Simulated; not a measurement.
SiSbNH6S at 2 levels of theory: results, times and hardware

SiSbNH6S (SMILES [SiH3]N[S][SbH2]) has 10 atoms, and is taken here as neutral and with spin multiplicity 1. A run at the r²SCAN-D4/def2-SVP level (106 basis functions) needed 5.7 s, on 2 threads of an AMD EPYC (Zen 3). Every run below took under ten seconds.

Neighbour distances include: Sb–S 2.42 Å, N–S 1.72 Å, Si–N 1.74 Å, Sb–H 1.70 to 1.71 Å. Single points, run with an electronic-structure code. Each run used 2 threads of an AMD EPYC (Zen 3).

Method     Basis                     Energy (hartree)  Wall time  Notes
r²SCAN-D4  def2-SVP (106 functions)  −986.02988        5.7 s      no search from other starts; core potential
HF         STO-3G (56 functions)     −6987.38067       2.6 s

No ratio is drawn from the two times, since the runs differ in settings.

The r²SCAN-D4/def2-SVP run was launched with:
    dft run input.yaml --threads 2 --pin off --max-ram 4350MiB --events-out events.jsonl --progress --plain --runs-dir runs

Times are wall-clock times, each measured once on a shared host, where other jobs can slow it. The program was a development build of December 2026, and later builds may differ in speed. Unless noted, its times include a search for a lower state from other starts. The results hold for the settings shown, and need not be converged.
